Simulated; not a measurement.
# The cost of calculations on ZnBr2

The system is a crystal of composition ZnBr2. A run at the HSE06 level (3 atoms, 4×4×4 k mesh) needed 10 s, on 4 threads of an Arm Neoverse V2. Every run below took under a minute.

Cell: 3 atoms, space group R-3m, edges of 6.577 Å, angles of 32.9°, 24.96 Å³ per atom. Single points with forces and stress, run with an electronic-structure code. Settings: no spin polarisation.
- PBE (plane waves to 420 eV with PAW; 8×8×8 mesh; also bands on a path): 3.3 s on 2 threads of an Arm Neoverse V1; gap 3.15 eV, pressure 2.5 GPa, largest force 0.113 eV/Å
- r²SCAN (plane waves to 500 eV with PAW; 6×6×6 mesh): 2.2 s on 4 threads of an Arm Neoverse V2; gap 3.69 eV, pressure 0.9 GPa, largest force 0.015 eV/Å
- HSE06 (plane waves to 420 eV with PAW; 4×4×4 mesh): 10 s on 4 threads of an Arm Neoverse V2; gap 4.47 eV, pressure 1.6 GPa, largest force 0.036 eV/Å

No ratio to PBE is drawn for r²SCAN or HSE06, since the runs differ in hardware and settings.

Starting cell: 3 atoms, space group R-3m, edges of 6.875 Å, angles of 31.4°, 26.03 Å³ per atom. Relaxation of cell and atoms, computed with an electronic-structure code. Further output: fields on a grid. Settings: plane waves to 500 eV with PAW; an 8×8×8 k mesh; no spin polarisation. r²SCAN+rVV10 took 50 s on 2 threads of an Arm Neoverse V2. Result: relaxed volume 24.96 Å³/atom, gap 3.64 eV.

The HSE06 run was launched with `dft run input.yaml --threads 4 --pin off --max-ram 3686MiB --backend cpu --events-out ev --progress --plain --runs-dir out`.

Times are wall-clock times, each measured once on a shared host, where other jobs can slow it. The times of the program are those of a development build of December 2026. Gaps are read on the k mesh, which can miss the band edges. The results hold for the settings shown, and need not be converged.
